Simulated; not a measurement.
# C5H7ClSi at 2 levels of theory: results, times and hardware

C5H7ClSi (SMILES [SiH3]C1=CCC(Cl)=C1) has 14 atoms, and is taken here as neutral and with spin multiplicity 1. A run at the r²SCAN-D4/def2-SVP level (141 basis functions) needed 8.7 s, on 2 threads of an AMD EPYC (Zen 3). Every run below took under ten seconds.

Neighbour distances include: C–Cl 1.71 Å, Si–C 1.88 Å, C–C 1.34 to 1.50 Å, Si–H 1.46 to 1.47 Å. Single points, run with an electronic-structure code. Hardware for each run: 2 threads of an AMD EPYC (Zen 3).
- r²SCAN-D4 (def2-SVP, 141 functions; no search from other starts): 8.7 s; energy −943.84686 hartree, HOMO–LUMO gap 3.78 eV
- HF (STO-3G, 50 functions): 1.5 s; energy −931.24432 hartree

No ratio is drawn from the two times, since the runs differ in settings.

The r²SCAN-D4/def2-SVP run was launched with `dft run input.yaml --threads 2 --pin off --max-ram 5220MiB --events-out events.jsonl --progress --plain --runs-dir runs`.

Each time is the wall time of a single run on a host shared with other jobs, which makes it rough. The program was a development build of December 2026, and later builds may differ in speed. Unless noted, its times include a search for a lower state from other starts. Results belong to these settings; their convergence is not shown here.
